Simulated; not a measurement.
ZrTa2N4: results and run times by method

The system is a crystal of composition ZrTa2N4. A run at the r²SCAN level (7 atoms, 6×10×6 k mesh) took 17 s, on 1 thread of an AMD EPYC 9R45 (Zen 5).

Cell: 7 atoms, space group P2/m, edges of 5.280, 3.126 and 5.487 Å, angles of 90°, 107.7° and 90°, 12.33 Å³ per atom. Single points with forces and stress, run with an electronic-structure code. Settings: a 6×10×6 k mesh; no spin polarisation. Each run used 1 thread of an AMD EPYC 9R45 (Zen 5).

Method  Basis        Gap (eV)  Pressure (GPa)  Largest force (eV/Å)  Wall time  Notes
PBE     PAW, 420 eV  none      0.0             0.007                 1.7 min    also bands on a path, DOS, Bader charges, populations and fields on a grid
r²SCAN  PAW, 500 eV  none      −3.4            0.306                 17 s

No ratio is drawn from the two times, since the runs differ in settings.

The r²SCAN run was launched with:
    dft run input.yaml --threads 1 --pin off --max-ram 2560MiB --backend cpu --events-out ev --progress --plain --runs-dir out

Times are wall-clock times, each measured once on a shared host, where other jobs can slow it. The program was a development build of December 2026, and later builds may differ in speed. The results hold for the settings shown, and need not be converged.
